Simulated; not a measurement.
# SiNH5Te: results and run times by method

SiNH5Te (SMILES N[SiH2][TeH]) has 8 atoms, and is taken here as neutral and with spin multiplicity 1. A run at the CCSD(T)/def2-TZVPP level (193 basis functions) took 76 s, on 2 threads of an Arm Neoverse V2. Every run below took under five minutes.

Neighbour distances include: Si–Te 2.51 Å, Si–N 1.71 Å, Te–H 1.66 Å, Si–H 1.48 Å. Single points, computed with an electronic-structure code. Settings: core potential. Each run used 2 threads of an Arm Neoverse V2.

| Method | Basis | Energy (hartree) | Correlation energy (hartree) | HOMO–LUMO gap (eV) | Dipole (D) | Wall time | Notes |
| --- | --- | --- | --- | --- | --- | --- | --- |
| LDA | def2-TZVPP (193 functions) | −613.32137 | – | 4.12 | – | 1.1 s |  |
| BLYP-D4 | def2-TZVPP (193 functions) | −615.28657 | – | 4.02 | – | 1.9 s |  |
| B97M-V | def2-TZVPP (193 functions) | −615.26001 | – | 4.48 | – | 8.5 s |  |
| r²SCAN-D4 | def2-TZVPP (193 functions) | −615.40308 | – | 4.59 | 1.79 | 4.7 s | also forces |
| HSE06-D4 | def2-TZVPP (193 functions) | −615.17115 | – | 5.19 | – | 2.9 s |  |
| PBE0-D4 | def2-TZVPP (193 functions) | −615.18301 | – | 5.96 | – | 2.7 s |  |
| ωB97X-V | def2-TZVPP (193 functions) | −615.27537 | – | 10.15 | – | 7.5 s |  |
| B2PLYP | def2-TZVPP (193 functions) | −615.01066 | – | – | – | 4.9 s | 10 frozen orbitals |
| MP2 | def2-QZVPP (359 functions) | −614.38957 | −0.99655 | – | – | 14 s | 10 frozen orbitals |
| RPA@PBE | def2-TZVPP (193 functions) | −614.53540 | −1.19773 | – | – | 4.9 s | 10 frozen orbitals |
| CCSD(T) | def2-TZVPP (193 functions) | −614.21971 | −0.84075 | – | – | 76 s | 10 frozen orbitals |

At the same numerical settings on the same kind of machine, B2PLYP/def2-TZVPP took about 4.2 times as long as LDA/def2-TZVPP, RPA@PBE/def2-TZVPP about 4.2 times and CCSD(T)/def2-TZVPP about 66 times. No ratio to LDA/def2-TZVPP is drawn for r²SCAN-D4/def2-TZVPP or MP2/def2-QZVPP, since the runs differ in settings.

The CCSD(T)/def2-TZVPP run was launched with `dft run in.yaml --threads 2 --pin off --events-out ev --progress --plain --max-ram 4352MiB`.

Times are wall-clock times, each measured once on a shared host, where other jobs can slow it. The times of the program are those of a development build of December 2026. Unless noted, its times include a search for a lower state from other starts. The results hold for the settings shown, and need not be converged.
